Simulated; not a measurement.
# How long does CCSD(T) take for C2H8B2Cl2?

C2H8B2Cl2 (SMILES CC[BH-]1[Cl+][BH2-][Cl+]1) has 14 atoms, and is taken here as neutral and with spin multiplicity 1. A run at the CCSD(T)/def2-SVP level (132 basis functions) finished in 31 s, on 2 threads of an Arm Neoverse V1. Every run below took under a minute.

Neighbour distances include: B–Cl 1.95 to 2.00 Å, C–C 1.53 Å, B–C 1.57 Å, C–H 1.10 to 1.11 Å. Single points, run with an electronic-structure code. Each run used 2 threads of an Arm Neoverse V1.

| Method | Basis | Energy (hartree) | Correlation energy (hartree) | Wall time | Notes |
| --- | --- | --- | --- | --- | --- |
| MP2 | def2-TZVPP (320 functions) | −1049.84192 | −0.97372 | 14 s | 14 frozen orbitals |
| CCSD(T) | def2-SVP (132 functions) | −1049.27405 | −0.85619 | 31 s | 14 frozen orbitals |

No cost ratio is given, since the runs differ in settings.

Another geometry was used too. Neighbour distances include: B–Cl 1.89 to 1.91 Å, C–C 1.53 Å, B–C 1.61 Å, C–H 1.09 Å. Single point, run with an electronic-structure code. Settings: def2-SVP (132 functions); no search from other starts. r²SCAN-D4 took 3.6 s on 2 threads of an Arm Neoverse V1. Result: energy −1050.64160 hartree, HOMO–LUMO gap 6.49 eV.

The CCSD(T)/def2-SVP run was launched with `dft run input.yaml --threads 2 --pin off --max-ram 6090MiB --events-out events.jsonl --progress --plain --runs-dir runs`.

Each time is the wall time of a single run on a host shared with other jobs, which makes it rough. The program was a development build of December 2026, and later builds may differ in speed. Unless noted, its times include a search for a lower state from other starts. Results belong to these settings; their convergence is not shown here.
